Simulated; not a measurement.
Pt2S3 at 8 levels of theory: results, times and hardware

Pt2S3 has 5 atoms, and is taken here as neutral and with spin multiplicity 1. A run at the CCSD(T)/def2-TZVP level (191 basis functions) needed 88 s, on 4 threads of an Intel Xeon 6975P-C (Granite Rapids), building on an earlier run. Every run below took under five minutes.

Neighbour distances: Pt–Pt 2.65 Å, Pt–S 2.17 to 2.65 Å, S–S 2.02 Å. Single points, run with an electronic-structure code. Settings: def2-TZVP (191 functions); no search from other starts; core potential; started from an earlier run. Hardware for each run: 4 threads of an Intel Xeon 6975P-C (Granite Rapids).

Method        Energy (hartree)  Correlation energy (hartree)  HOMO–LUMO gap (eV)  Dipole (D)  Wall time  Notes
PBE-D4        −1433.02102       –                             0.23                0.92        1.4 s      also forces
r²SCAN-D4     −1433.43427       –                             0.30                –           3.0 s
CAM-B3LYP-D4  −1433.27679       –                             3.33                –           3.8 s
PBE0-D4       −1432.95342       –                             1.45                –           2.6 s
r²SCAN0-D4    −1433.24789       –                             1.49                –           3.7 s
PBE-QIDH      −1432.31519       –                             –                   –           4.3 s      15 frozen orbitals
RPA@PBE       −1431.39916       −2.09461                      –                   –           7.0 s      15 frozen orbitals
CCSD(T)       −1430.93544       −1.50050                      –                   –           88 s       15 frozen orbitals

No ratio to PBE-D4 is drawn for the higher levels, since the runs differ in settings. The T1 diagnostic reaches 0.063, so coupled cluster is less dependable here than usual.

The CCSD(T) run was launched with:
    dft run in.yaml --threads 4 --pin off --events-out ev --progress --plain --max-ram 4787MiB

Each time is the wall time of a single run on a host shared with other jobs, which makes it rough. The program was a development build of December 2026, and later builds may differ in speed. Results belong to these settings; their convergence is not shown here.
